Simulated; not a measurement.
# What r²SCAN and CCSD(T) cost for C2H7B2

C2H7B2 (SMILES [BH+]CBC) has 11 atoms, and is taken here with a charge of +1 and with spin multiplicity 1. A run at the CCSD(T)/def2-SVP level (91 basis functions) finished in 4.2 s, on 2 threads of an Arm Neoverse V1. Every run below took under ten seconds.

Neighbour distances: B–C 1.44 to 1.65 Å, C–H 1.10 to 1.12 Å, B–H 1.19 to 1.21 Å. Single points, computed with an electronic-structure code. Hardware for each run: 2 threads of an Arm Neoverse V1.
- PBE0 (def2-TZVPD, 211 functions; also forces): 5.4 s; energy −129.65300 hartree, HOMO–LUMO gap 6.39 eV
- MP2 (def2-TZVPP, 222 functions; 4 frozen orbitals): 3.3 s; energy −129.43898 hartree, correlation energy −0.51708 hartree
- CCSD(T) (def2-SVP, 91 functions; 4 frozen orbitals): 4.2 s; energy −129.27389 hartree, correlation energy −0.49346 hartree

No ratio to PBE0/def2-TZVPD is drawn for MP2/def2-TZVPP or CCSD(T)/def2-SVP, since the runs differ in settings.

Another geometry was used too. Neighbour distances: B–C 1.43 to 1.67 Å, C–H 1.09 to 1.10 Å, B–H 1.15 to 1.16 Å. Single point, computed with an electronic-structure code. Settings: def2-SVP (91 functions); no search from other starts. r²SCAN-D4 took 1.5 s on 2 threads of an Arm Neoverse V1. Result: energy −129.59298 hartree.

The CCSD(T)/def2-SVP run was launched with `dft run input.yaml --threads 2 --pin off --max-ram 4350MiB --events-out events.jsonl --progress --plain --runs-dir runs`.

Times are wall-clock times, each measured once on a host shared with other jobs, which makes it rough. The times of the program are those of a development build of December 2026. Unless noted, its times include a search for a lower state from other starts. The results hold for the settings shown, and need not be converged.
